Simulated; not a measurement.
# What HF and r²SCAN cost for Si3H2F2

Si3H2F2 (SMILES F[Si][Si](F)=[SiH2]) has 7 atoms, and is taken here as neutral and with spin multiplicity 1. A run at the r²SCAN-D4/def2-SVP level (92 basis functions) finished in 3.6 s, on 1 thread of an Arm Neoverse V2. Every run below took under ten seconds.

Neighbour distances: Si–Si 2.23 Å, Si–F 1.67 to 1.68 Å, Si–H 1.48 Å. Single points, computed with an electronic-structure code. Each run used 1 thread of an Arm Neoverse V2.

| Method | Basis | Energy (hartree) | HOMO–LUMO gap (eV) | Wall time | Notes |
| --- | --- | --- | --- | --- | --- |
| r²SCAN-D4 | def2-SVP (92 functions) | −1068.75767 | 1.40 | 3.6 s | no search from other starts |
| HF | STO-3G (39 functions) | −1053.89710 | – | 0.28 s |  |

No cost ratio is given, since the runs differ in settings.

The r²SCAN-D4/def2-SVP run was launched with `dft run input.yaml --threads 1 --pin off --max-ram 2610MiB --events-out events.jsonl --progress --plain --runs-dir runs`.

Each time is the wall time of a single run on a host shared with other jobs, which makes it rough. The times of the program are those of a development build of December 2026. Unless noted, its times include a search for a lower state from other starts. The results hold for the settings shown, and need not be converged.
